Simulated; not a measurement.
# Timings for InBiSe3: PBE, HSE06 and more

The system is a crystal of composition InBiSe3. A run at the HSE06 level (5 atoms, 4×4×4 k mesh) took 2.3 min, on 4 threads of an Arm Neoverse V2.

Cell: 5 atoms, space group R3m, edges of 9.842 Å, angles of 23.7°, 27.15 Å³ per atom. Single points with forces, stress and bands on a path, computed with an electronic-structure code. Settings: no spin polarisation. Hardware for each run: 4 threads of an Arm Neoverse V2.
- PBE (plane waves to 420 eV with PAW; 8×8×8 mesh): 14 s; gap 0.88 eV, pressure 2.5 GPa, largest force 0.208 eV/Å
- r²SCAN (plane waves to 500 eV with PAW; 8×8×8 mesh): 25 s; gap 1.10 eV, pressure 0.9 GPa, largest force 0.033 eV/Å
- HSE06 (plane waves to 420 eV with PAW; 4×4×4 mesh): 2.3 min; gap 1.26 eV, pressure 0.3 GPa, largest force 0.148 eV/Å
- PBE0 (plane waves to 420 eV with PAW; 4×4×4 mesh; also fields on a grid): 2.4 min; gap 1.81 eV, pressure 0.3 GPa, largest force 0.167 eV/Å

No ratio to PBE is drawn for r²SCAN, HSE06 or PBE0, since the runs differ in settings.

Starting cell: 5 atoms, space group R3m, edges of 9.600 Å, angles of 24.4°, 26.58 Å³ per atom. Relaxations of cell and atoms, run with an electronic-structure code. Settings: a 6×6×6 k mesh; no spin polarisation. Each run used 4 threads of an Arm Neoverse V2.
- PBE-D4 (plane waves to 420 eV with PAW): 14 s; relaxed volume 26.54 Å³/atom, gap 0.77 eV
- r²SCAN+rVV10 (plane waves to 500 eV with PAW): 85 s; relaxed volume 27.15 Å³/atom, gap 1.08 eV

No cost ratio is given, since the runs differ in settings.

The HSE06 run was launched with `dft run input.yaml --threads 4 --pin off --max-ram 5529MiB --backend cpu --events-out ev --progress --plain --runs-dir out`.

Each time is the wall time of a single run on a host shared with other jobs, which makes it rough. The times of the program are those of a development build of December 2026. Gaps are read on the k mesh, which can miss the band edges. Results belong to these settings; their convergence is not shown here.
